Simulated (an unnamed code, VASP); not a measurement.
# Timings for CeIn: PBE and r²SCAN

The system is a crystal of composition CeIn. A run at the r²SCAN+U level (2 atoms, 10×10×10 k mesh) finished in 23 min in VASP, with 1 MPI rank on an AMD EPYC 7R13 (Zen 3).

Cell: 2 atoms, space group Pm-3m, edges of 3.878 Å, angles of 90°, 29.15 Å³ per atom. Single point with forces and stress, run with the unnamed code. Settings: plane waves to 420 eV with PAW; a 10×10×10 k mesh; no spin polarisation; PBE. Result: no gap, pressure −1.0 GPa.

Another cell: 2 atoms, space group Pm-3m, edges of 3.883 Å, angles of 90°, 29.28 Å³ per atom. Single point with populations, computed with VASP 6.6.1. Settings: plane waves to 800 eV with PAW (Ce, In_d); a 10×10×10 k mesh; spin-polarised. r²SCAN+U (U = 3 eV on Ce) took 23 min with 1 MPI rank on an AMD EPYC 7R13 (Zen 3). Result: no gap, pressure 1.1 GPa, net moment 0.98 μB.

The time of r²SCAN+U includes a first step with PBE, which took 4.6 min. A busy host probably lengthened the run of r²SCAN+U.

Each step of the r²SCAN+U run was launched with `mpirun -np 1 vasp_std > vasp.out`.

Times are wall-clock times, each measured once on a host shared with other jobs, which makes it rough. The unnamed code was a development build of December 2026. Some runs may not have reached the lowest state. Results belong to these settings; their convergence is not shown here.
